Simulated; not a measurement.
# C2H2OS at 6 levels of theory: results, times and hardware

C2H2OS has 6 atoms, and is taken here as neutral and with spin multiplicity 1. A run at the CCSD(T)/def2-TZVPP level (163 basis functions) finished in 25 s, on 2 threads of an Arm Neoverse V2.

Neighbour distances: C–S 1.60 Å, C–O 1.20 Å, C–C 1.50 Å, C–H 1.09 to 1.11 Å. Single points, run with an electronic-structure code. Settings: def2-TZVPP (163 functions). Hardware for each run: 2 threads of an Arm Neoverse V2.

| Method | Energy (hartree) | Correlation energy (hartree) | HOMO–LUMO gap (eV) | Wall time | Notes |
| --- | --- | --- | --- | --- | --- |
| PBE-D4 | −550.51247 | – | – | 1.4 s |  |
| r²SCAN-D4 | −550.74077 | – | – | 3.0 s |  |
| B3LYP-D4 | −550.87846 | – | – | 1.7 s |  |
| PBE0-D4 | −550.53986 | – | 3.35 | 1.7 s |  |
| ωB97M-V | −550.78058 | – | – | 5.5 s |  |
| CCSD(T) | −550.08303 | −0.76876 | – | 25 s | 8 frozen orbitals |

At the same numerical settings on the same kind of machine, r²SCAN-D4 took about 2.1 times as long as PBE-D4, ωB97M-V about 3.9 times and CCSD(T) about 18 times.

The CCSD(T) run was launched with `dft run in.yaml --threads 2 --pin off --events-out ev --progress --plain --max-ram 4352MiB`.

Each time is the wall time of a single run on a shared host, where other jobs can slow it. The times of the program are those of a development build of December 2026. Unless noted, its times include a search for a lower state from other starts. Results belong to these settings; their convergence is not shown here.
